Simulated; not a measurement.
# AlBH4O2: results and run times by method

AlBH4O2 has 8 atoms, and is taken here as neutral and with spin multiplicity 1. A geometry optimisation at the PBE0/def2-SVP level (80 basis functions) took 49 s, on 1 thread of an Arm Neoverse V1.

Neighbour distances at the start include: Al–O 1.78 to 1.84 Å, Al–B 2.55 Å, B–O 1.40 Å, Al–H 1.61 Å. Geometry optimisations, run with an electronic-structure code. Settings: def2-SVP (80 functions).
- PBE-D4: 27 s on 2 threads of an Intel Xeon Platinum 8259CL (Cascade Lake); energy −419.70369 hartree, dipole 1.19 D
- PBE0: 49 s on 1 thread of an Arm Neoverse V1; energy −419.73383 hartree, dipole 1.11 D

No cost ratio is given, since the runs differ in hardware and settings.

The PBE0 run was launched with `dft run input.yaml --threads 1 --pin off --max-ram 2048MiB --backend cpu --events-out ev --progress --plain --runs-dir out`.

Times are wall-clock times, each measured once on a shared host, where other jobs can slow it. The program was a development build of December 2026, and later builds may differ in speed. Unless noted, its times include a search for a lower state from other starts. The results hold for the settings shown, and need not be converged.
